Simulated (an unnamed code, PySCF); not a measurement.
# C3H4BrN3 at 4 levels of theory: results, times and hardware

C3H4BrN3 (SMILES Cn1cnc(Br)n1) has 11 atoms, and is taken here as neutral and with spin multiplicity 1. A run at the CCSD(T)/def2-SVP level (136 basis functions) needed 28 s in the unnamed code, on 4 threads of an Arm Neoverse V2.

Neighbour distances: C–Br 1.87 Å, N–N 1.35 Å, C–N 1.32 to 1.45 Å, C–H 1.09 to 1.10 Å. Single points, run with the unnamed code. Each one ran with 4 threads of an Arm Neoverse V2.

| Method | Basis | Energy (hartree) | Correlation energy (hartree) | Wall time | Notes |
| --- | --- | --- | --- | --- | --- |
| MP2 | def2-TZVPP (290 functions) | −2853.13042 | −1.36094 | 7.5 s | 15 frozen orbitals |
| CCSD(T) | def2-SVP (136 functions) | −2852.32082 | −1.18568 | 28 s | 15 frozen orbitals |

No cost ratio is given, since the runs differ in settings.

Another geometry was used too. Neighbour distances: C–Br 1.79 Å, N–N 1.28 Å, C–N 1.29 to 1.45 Å, C–H 1.09 to 1.10 Å. Single point, computed with PySCF 2.14.0 (with in-house routines). Settings: ma-def2-TZVP (286 functions); density fitting; ωB97X-D3(BJ). Result: energy −2855.22755 hartree, HOMO–LUMO gap 9.89 eV, dipole 4.49 D.

Another geometry was used too. Neighbour distances: C–Br 1.85 Å, N–N 1.34 Å, C–N 1.31 to 1.43 Å, C–H 1.07 to 1.09 Å. Single point, run with the unnamed code. Settings: def2-SVP (136 functions); no search from other starts. r²SCAN-D4 took 1.7 s on 4 threads of an Arm Neoverse V2. Result: energy −2854.43726 hartree.

The CCSD(T)/def2-SVP run was launched with `dft run input.yaml --threads 4 --pin off --max-ram 7830MiB --events-out events.jsonl --progress --plain --runs-dir runs`.

Each time is the wall time of a single run on a shared host, where other jobs can slow it. The unnamed code was a development build of December 2026, and later builds may differ in speed. Unless noted, its times include a search for a lower state from other starts. The results hold for the settings shown, and need not be converged.
